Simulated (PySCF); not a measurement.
# C4H9ClOSi at 2 levels of theory: results, times and hardware

C4H9ClOSi (SMILES CO[SiH](Cl)C1CC1) has 16 atoms, and is taken here as neutral and with spin multiplicity 1. An NMR calculation at the PBE0/pcSseg-1 level (178 basis functions) finished in 24 s in PySCF, on 1 thread of an Arm Neoverse V1. Every run below took under a minute.

Neighbour distances include: Si–Cl 2.08 Å, Si–O 1.65 Å, Si–C 1.84 Å, C–O 1.40 Å. NMR calculations, computed with PySCF 2.14.0 (with in-house routines). Settings: pcSseg-1 (178 functions); density fitting. Each run used 1 thread of an Arm Neoverse V1.
- PBE0 (continuum solvent, dimethylsulfoxide): 24 s; mean C shielding 171.1 ppm, mean H shielding 29.19 ppm, HOMO–LUMO gap 9.28 eV
- ωB97X-D: 30 s; mean C shielding 170.7 ppm, mean H shielding 29.46 ppm, HOMO–LUMO gap 12.98 eV

No cost ratio is given, since the runs differ in settings.

Times are wall-clock times, each measured once on a shared host, where other jobs can slow it. The results hold for the settings shown, and need not be converged.
